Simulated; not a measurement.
# How long does CCSD(T) take for C6H9NSi?

C6H9NSi (SMILES C=CC1=CC=C(N)[SiH2]1) has 17 atoms, and is taken here as neutral and with spin multiplicity 1. A run at the CCSD(T)/def2-SVP level (161 basis functions) took 93 s, on 2 threads of an Arm Neoverse V2. Every run below took under five minutes.

Neighbour distances include: Si–C 1.87 to 1.90 Å, C–N 1.36 Å, C–C 1.34 to 1.45 Å, Si–H 1.50 Å. Single points, run with an electronic-structure code. Each run used 2 threads of an Arm Neoverse V2.

| Method | Basis | Energy (hartree) | Correlation energy (hartree) | Wall time | Notes |
| --- | --- | --- | --- | --- | --- |
| MP2 | def2-TZVPP (385 functions) | −577.17481 | −1.28223 | 29 s | 12 frozen orbitals |
| CCSD(T) | def2-SVP (161 functions) | −576.63616 | −1.16365 | 93 s | 12 frozen orbitals |

No cost ratio is given, since the runs differ in settings.

Another geometry was used too. Neighbour distances include: Si–C 1.88 to 1.90 Å, C–N 1.37 Å, C–C 1.33 to 1.43 Å, Si–H 1.46 to 1.47 Å. Single point, run with an electronic-structure code. Settings: def2-SVP (161 functions); no search from other starts. r²SCAN-D4 took 4.5 s on 2 threads of an Arm Neoverse V2. Result: energy −577.74992 hartree, HOMO–LUMO gap 2.43 eV.

The CCSD(T)/def2-SVP run was launched with `dft run input.yaml --threads 2 --pin off --max-ram 5220MiB --events-out events.jsonl --progress --plain --runs-dir runs`.

Times are wall-clock times, each measured once on a host shared with other jobs, which makes it rough. The times of the program are those of a development build of December 2026. Unless noted, its times include a search for a lower state from other starts. Results belong to these settings; their convergence is not shown here.
